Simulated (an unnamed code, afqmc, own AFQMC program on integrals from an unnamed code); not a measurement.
COV: results and run times by method

COV has 3 atoms, and is taken here with a charge of +1 and with spin multiplicity 1.

Neighbour distances: V–C 1.93 Å, C–O 1.13 Å. The geometry need not be a minimum. Single points, computed with the unnamed code.

Method     Basis                       Energy (hartree)  Correlation energy (hartree)  Wall time  Hardware                                           Notes
PBE        def2-SVP (59 functions)     −1056.41779       –                             22 s       1 thread, AMD EPYC 7B13 (Zen 3)                    unrestricted
r²SCAN     def2-SVP (59 functions)     −1056.68421       –                             44 s       1 thread, AMD EPYC 7R13 (Zen 3)                    unrestricted
HF         def2-SVP (59 functions)     −1055.11024       –                             14 s       1 thread, AMD EPYC 7B13 (Zen 3)                    unrestricted
B3LYP      def2-SVP (59 functions)     −1056.78304       –                             32 s       1 thread, AMD EPYC 7B13 (Zen 3)                    unrestricted
BHLYP      def2-SVP (59 functions)     −1056.67843       –                             20 s       1 thread, AMD EPYC 7B13 (Zen 3)                    unrestricted
CAM-B3LYP  def2-SVP (59 functions)     −1056.75501       –                             36 s       1 thread, AMD EPYC 7B13 (Zen 3)                    unrestricted
B2PLYP     def2-SVP (59 functions)     −1056.39876       –                             25 s       1 thread, AMD EPYC 7B13 (Zen 3)                    11 frozen orbitals; unrestricted
MP2        def2-QZVPP (207 functions)  −1055.84246       −0.49250                      74 s       1 thread, Arm Neoverse V1                          11 frozen orbitals
RPA@PBE    def2-SVP (59 functions)     −1055.65319       −0.60604                      24 s       1 thread, AMD EPYC 7B13 (Zen 3)                    11 frozen orbitals; unrestricted
CCSD(T)    def2-SVP (59 functions)     −1055.46875       −0.40587                      25 s       1 thread, AMD EPYC 7B13 (Zen 3)                    11 frozen orbitals; also forces
CCSD(T)    def2-QZVPP (207 functions)  −1055.88043       −0.53047                      26 s       1 × NVIDIA H100 + 1 thread, AMD EPYC 7R13 (Zen 3)  11 frozen orbitals
CCSDT(Q)   def2-SVP (59 functions)     −1055.47597       −0.41308                      1.7 min    1 thread, AMD EPYC 7B13 (Zen 3)                    11 frozen orbitals

No ratio to PBE/def2-SVP is drawn for the higher levels, because of different hardware or settings or searches for a lower state. ⟨S²⟩ of the unrestricted determinant reaches 1.79, against 0.00 for a pure spin state. CCSDT(Q)/def2-SVP lies 7.22 millihartree below CCSD(T)/def2-SVP. The T1 diagnostic reaches 0.072, so coupled cluster is less dependable here than usual.

The geometry is the same as above. Single point, computed with afqmc (an in-house AFQMC program). Settings: def2-TZVP (107 functions); 14 correlated electrons; integrals made beforehand. AFQMC/HF (phaseless, with the HF trial state; statistical error 1.10 millihartree) result: energy −1055.82767 hartree.

The AFQMC/HF/def2-TZVP run was launched with:
    afqmc ham --method phaseless --trial hf --walkers 2400 --populations 20 --least-time 40 --time-step 0.005 --steps-per-block 20 --equilibration-blocks 160 --max-blocks 4000 --target-error 0.0011 --factor-cut 1e-05 --seed 732 --taylor-order 6

Each time is the wall time of a single run on a shared host, where other jobs can slow it. Other jobs may have used the GPU too. The times of the unnamed code are those of a development build of December 2026. Unless noted, its times include a search for a lower state from other starts. The results hold for the settings shown, and need not be converged.
